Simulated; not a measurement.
# C36H20Se9: results and run times by method

C36H20Se9 has 65 atoms, and is taken here with a charge of −1 and with spin multiplicity 2. A run at the PBE0-D4/def2-TZVP level (1668 basis functions) needed 43 s, on one NVIDIA H100 GPU and 11 threads of an AMD EPYC 7R13 (Zen 3). Every run below took under a minute.

Neighbour distances: C–Se 1.87 to 1.90 Å, C–C 1.38 to 1.44 Å, C–H 1.10 Å. Single points, run with an electronic-structure code. Settings: def2-TZVP (1668 functions); unrestricted; no search from other starts; density fitting. Hardware for each run: one NVIDIA H100 GPU and 11 threads of an AMD EPYC 7R13 (Zen 3).

| Method | Energy (hartree) | Wall time | Notes |
| --- | --- | --- | --- |
| LDA | −22955.09612 | 13 s | started from an earlier run |
| PBE-D4 | −22993.53775 | 14 s | started from an earlier run |
| PBE0-D4 | −22994.25729 | 43 s |  |

No ratio to PBE-D4 is drawn for PBE0-D4, since the runs differ in settings.

The PBE0-D4 run was launched with `dft run in.yaml --threads 11 --pin off --events-out ev --progress --plain --max-ram 110592MiB --backend cuda --devices 0, --max-vram 75GiB`.

Each time is the wall time of a single run on a shared host, where other jobs can slow it. The program was a development build of December 2026, and later builds may differ in speed. Results belong to these settings; their convergence is not shown here.
